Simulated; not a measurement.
# K4Na4: results and run times by method

K4Na4 has 8 atoms, and is taken here with a charge of +1 and with spin multiplicity 2. A run at the B3LYP/def2-TZVP level (260 basis functions) needed 86 s, on 4 threads of an Arm Neoverse N1, building on an earlier run.

Neighbour distances: K–K 4.51 to 4.56 Å, K–Na 3.79 to 4.31 Å, Na–Na 3.56 to 3.75 Å. Single points, computed with an electronic-structure code. Settings: def2-TZVP (260 functions); unrestricted; no search from other starts. Each one ran with 4 threads of an Arm Neoverse N1.
- PBE (started from an earlier run): 69 s; energy −3047.44740 hartree
- B3LYP (started from an earlier run): 86 s; energy −3048.87047 hartree
- PBE0: 1.9 min; energy −3047.68967 hartree

No ratio to PBE is drawn for B3LYP or PBE0, because of different settings or a start from an earlier run.

The B3LYP run was launched with `dft run in.yaml --threads 4 --pin off --events-out ev --progress --plain --max-ram 4787MiB`.

Each time is the wall time of a single run on a shared host, where other jobs can slow it. The program was a development build of December 2026, and later builds may differ in speed. The results hold for the settings shown, and need not be converged.
